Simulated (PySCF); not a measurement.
# C5H8N2Si at 2 levels of theory: results, times and hardware

C5H8N2Si (SMILES [SiH3]Nc1cccnc1) has 16 atoms, and is taken here as neutral and with spin multiplicity 1. An NMR calculation at the PBE0/pcSseg-1 level (183 basis functions) needed 84 s in PySCF, on 1 thread of an Intel Xeon at 2.5 GHz.

Neighbour distances include: Si–N 1.73 Å, C–N 1.32 to 1.37 Å, C–C 1.38 to 1.40 Å, Si–H 1.46 Å. NMR calculation with fields on a grid, computed with PySCF 2.14.0 (with in-house routines). Settings: pcSseg-1 (183 functions); density fitting. PBE0 took 84 s on 1 thread of an Intel Xeon at 2.5 GHz. Result: mean C shielding 49.6 ppm, mean H shielding 25.65 ppm, HOMO–LUMO gap 5.72 eV.

Another geometry was used too. Neighbour distances include: Si–N 1.73 Å, C–N 1.32 to 1.37 Å, C–C 1.38 to 1.40 Å, Si–H 1.46 to 1.47 Å. NMR calculation, computed with PySCF 2.14.0 (with in-house routines). Settings: pcSseg-1 (183 functions); density fitting. BHandHLYP took 71 s on 1 thread of an Intel Xeon at 2.5 GHz. Result: mean C shielding 46.7 ppm, mean H shielding 25.92 ppm, HOMO–LUMO gap 7.61 eV.

Each time is the wall time of a single run on a shared host, where other jobs can slow it. The results hold for the settings shown, and need not be converged.
